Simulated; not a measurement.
# C5H5F2N: results and run times by method

C5H5F2N (SMILES N#CC1CC(F)C1F) has 13 atoms, and is taken here as neutral and with spin multiplicity 1. A run at the r²SCAN-D4/def2-SVP level (137 basis functions) needed 1.9 s, on 4 threads of an Arm Neoverse V1. Every run below took under ten seconds.

Neighbour distances: C–F 1.36 to 1.37 Å, C–N 1.14 Å, C–C 1.44 to 1.55 Å, C–H 1.09 Å. Single points, computed with an electronic-structure code. Each one ran with 4 threads of an Arm Neoverse V1.

| Method | Basis | Energy (hartree) | Wall time | Notes |
| --- | --- | --- | --- | --- |
| r²SCAN-D4 | def2-SVP (137 functions) | −447.35285 | 1.9 s | no search from other starts |
| HF | STO-3G (45 functions) | −439.72201 | 0.26 s |  |

No cost ratio is given, since the runs differ in settings.

The r²SCAN-D4/def2-SVP run was launched with `dft run input.yaml --threads 4 --pin off --max-ram 7830MiB --events-out events.jsonl --progress --plain --runs-dir runs`.

Times are wall-clock times, each measured once on a shared host, where other jobs can slow it. The program was a development build of December 2026, and later builds may differ in speed. Unless noted, its times include a search for a lower state from other starts. The results hold for the settings shown, and need not be converged.
